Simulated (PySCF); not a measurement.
# Timings for C2N2O2Tl: BP86, TPSSh and more

C2N2O2Tl has 7 atoms, and is taken here with a charge of +1 and with spin multiplicity 1. A run at the TPSSh level (110 basis functions) finished in 7.5 s in PySCF, on 2 threads of an Arm Neoverse V1, building on an earlier run. Every run below took under ten seconds.

Neighbour distances: Tl–N 2.04 Å, C–O 1.17 Å, C–N 1.25 Å. Single points with forces, computed with PySCF 2.14.0. Settings: Tl def2-SVP with ECP60, N def2-SVP, C def2-SVP, O def2-SVP (110 functions); density fitting; started from an earlier run. Each one ran with 2 threads of an Arm Neoverse V1.
- BP86: 5.3 s; energy −508.27753 hartree, HOMO–LUMO gap 2.30 eV
- revPBE: 5.3 s; energy −508.12848 hartree, HOMO–LUMO gap 2.32 eV
- TPSS: 7.7 s; energy −508.13040 hartree, HOMO–LUMO gap 2.46 eV
- TPSSh: 7.5 s; energy −508.07047 hartree, HOMO–LUMO gap 3.29 eV

No ratio to BP86 is drawn for TPSS or TPSSh, because of a start from an earlier run.

The TPSSh run was launched with `OMP_NUM_THREADS=2 python run.py`.

Each time is the wall time of a single run on a host shared with other jobs, which makes it rough. Results belong to these settings; their convergence is not shown here.
